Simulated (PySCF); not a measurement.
What ωB97X-D and PBE0 cost for C10H12O2

C10H12O2 (SMILES CC(C)OC(=O)c1ccccc1) has 24 atoms, and is taken here as neutral and with spin multiplicity 1. An NMR calculation at the PBE0/pcSseg-1 level (264 basis functions) finished in 40 s in PySCF, on 2 threads of an Intel Xeon Platinum 8581C (Emerald Rapids). Every run below took under a minute.

Neighbour distances: C–O 1.21 to 1.44 Å, C–C 1.39 to 1.52 Å, C–H 1.09 to 1.10 Å. NMR calculations, computed with PySCF 2.14.0 (with in-house routines). Settings: pcSseg-1 (264 functions); density fitting. Hardware for each run: 2 threads of an Intel Xeon Platinum 8581C (Emerald Rapids).

Method   Mean C shielding (ppm)  Mean H shielding (ppm)  HOMO–LUMO gap (eV)  Wall time  Notes
PBE0     75.1                    26.87                   6.22                40 s       also field gradients
ωB97X-D  74.3                    26.98                   9.70                48 s

No ratio is drawn from the two times, since the runs differ in settings.

Times are wall-clock times, each measured once on a host shared with other jobs, which makes it rough. Results belong to these settings; their convergence is not shown here.
